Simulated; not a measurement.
W2Ru: results and run times by method

The system is a crystal of composition W2Ru. A run at the r²SCAN level (6 atoms, 10×10×4 k mesh) finished in 58 s, on 1 thread of an Intel Xeon at 2.5 GHz (Skylake/Cascade Lake).

Cell: 6 atoms, space group P4/nmm, edges of 3.188, 3.188 and 9.245 Å, angles of 90°, 15.66 Å³ per atom. Single points with forces and stress, computed with an electronic-structure code. Settings: a 10×10×4 k mesh; no spin polarisation. Each run used 1 thread of an Intel Xeon at 2.5 GHz (Skylake/Cascade Lake).

Method  Basis        Gap (eV)  Pressure (GPa)  Largest force (eV/Å)  Wall time  Notes
PBE     PAW, 420 eV  none      0.0             0.002                 4.3 min    also bands on a path, DOS, Bader charges, populations and fields on a grid
r²SCAN  PAW, 500 eV  none      −5.1            0.209                 58 s

No ratio is drawn from the two times, since the runs differ in settings.

The r²SCAN run was launched with:
    dft run input.yaml --threads 1 --pin off --max-ram 2560MiB --backend cpu --events-out ev --progress --plain --runs-dir out

Each time is the wall time of a single run on a host shared with other jobs, which makes it rough. The times of the program are those of a development build of December 2026. The results hold for the settings shown, and need not be converged.
